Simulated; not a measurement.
# BSiH3Cl: results and run times by method

BSiH3Cl has 6 atoms, and is taken here with a charge of +1 and with spin multiplicity 1. A run at the CCSD(T)/def2-TZVPP level (157 basis functions) took 26 s, on 2 threads of an AMD EPYC 7R43 (Zen 3). Every run below took under a minute.

Neighbour distances include: Si–Cl 2.33 Å, B–Cl 1.79 Å, B–Si 1.95 Å, Si–H 1.47 Å. Single points, computed with an electronic-structure code. Settings: def2-TZVPP (157 functions). Each one ran with 2 threads of an AMD EPYC 7R43 (Zen 3).
- PBE-D4: 3.9 s; energy −775.68011 hartree
- r²SCAN-D4: 6.0 s; energy −775.98372 hartree
- B3LYP-D4: 7.5 s; energy −776.10709 hartree
- PBE0-D4: 6.5 s; energy −775.75117 hartree, HOMO–LUMO gap 6.23 eV
- ωB97M-V: 10 s; energy −775.99823 hartree
- CCSD(T) (11 frozen orbitals): 26 s; energy −775.05236 hartree, correlation energy −0.44754 hartree

At the same numerical settings on the same kind of machine, r²SCAN-D4 took about 1.5 times as long as PBE-D4, ωB97M-V about 2.6 times and CCSD(T) about 6.6 times.

The CCSD(T) run was launched with `dft run in.yaml --threads 2 --pin off --events-out ev --progress --plain --max-ram 4352MiB`.

Times are wall-clock times, each measured once on a host shared with other jobs, which makes it rough. The times of the program are those of a development build of December 2026. Unless noted, its times include a search for a lower state from other starts. Results belong to these settings; their convergence is not shown here.
